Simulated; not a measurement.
Timings for CH3AlCl2S: PBE, PBE0 and more

CH3AlCl2S has 8 atoms, and is taken here with a charge of −1 and with spin multiplicity 2. A run at the PBE0-D4/def2-TZVPD level (245 basis functions) needed 15 s, on 4 threads of an Arm Neoverse V2, building on an earlier run. Every run below took under a minute.

Neighbour distances: Al–Cl 2.09 to 2.10 Å, Al–S 2.16 Å, C–S 1.84 Å, C–H 1.10 Å. Single points, run with an electronic-structure code. Settings: def2-TZVPD (245 functions); unrestricted; no search from other starts; started from an earlier run. Each run used 4 threads of an Arm Neoverse V2.

Method     Energy (hartree)  Wall time
PBE-D4     −1600.45853       6.0 s
r²SCAN-D4  −1601.05005       15 s
PBE0-D4    −1600.58939       15 s

No ratio to PBE-D4 is drawn for r²SCAN-D4 or PBE0-D4, because of a start from an earlier run. The highest filled level lies above zero in at least one run, where the extra charge is then held only by the finite basis.

The PBE0-D4 run was launched with:
    dft run in.yaml --threads 4 --pin off --events-out ev --progress --plain --max-ram 3916MiB

Each time is the wall time of a single run on a host shared with other jobs, which makes it rough. The times of the program are those of a development build of December 2026. Results belong to these settings; their convergence is not shown here.
